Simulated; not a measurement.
# C5H3N3Se: results and run times by method

C5H3N3Se (SMILES N#CCC(C#N)[Se]C#N) has 12 atoms, and is taken here as neutral and with spin multiplicity 1. A run at the CCSD(T)/def2-SVP level (159 basis functions) took 67 s, on 4 threads of an Arm Neoverse V2. Every run below took under five minutes.

Neighbour distances: C–Se 1.83 to 2.01 Å, C–N 1.16 to 1.17 Å, C–C 1.45 to 1.54 Å, C–H 1.10 Å. Single points, run with an electronic-structure code. Each one ran with 4 threads of an Arm Neoverse V2.
- MP2 (def2-TZVPP, 338 functions; 17 frozen orbitals): 13 s; energy −2755.96656 hartree, correlation energy −1.61434 hartree
- CCSD(T) (def2-SVP, 159 functions; 17 frozen orbitals): 67 s; energy −2755.06980 hartree, correlation energy −1.42712 hartree

No cost ratio is given, since the runs differ in settings.

Another geometry was used too. Neighbour distances: C–Se 1.82 to 2.03 Å, C–N 1.14 to 1.15 Å, C–C 1.44 to 1.53 Å, C–H 1.10 Å. Single point, run with an electronic-structure code. Settings: def2-SVP (159 functions); no search from other starts. r²SCAN-D4 took 2.1 s on 4 threads of an Arm Neoverse V2. Result: energy −2757.29264 hartree.

The CCSD(T)/def2-SVP run was launched with `dft run input.yaml --threads 4 --pin off --max-ram 7830MiB --events-out events.jsonl --progress --plain --runs-dir runs`.

Each time is the wall time of a single run on a shared host, where other jobs can slow it. The times of the program are those of a development build of December 2026. Unless noted, its times include a search for a lower state from other starts. Results belong to these settings; their convergence is not shown here.
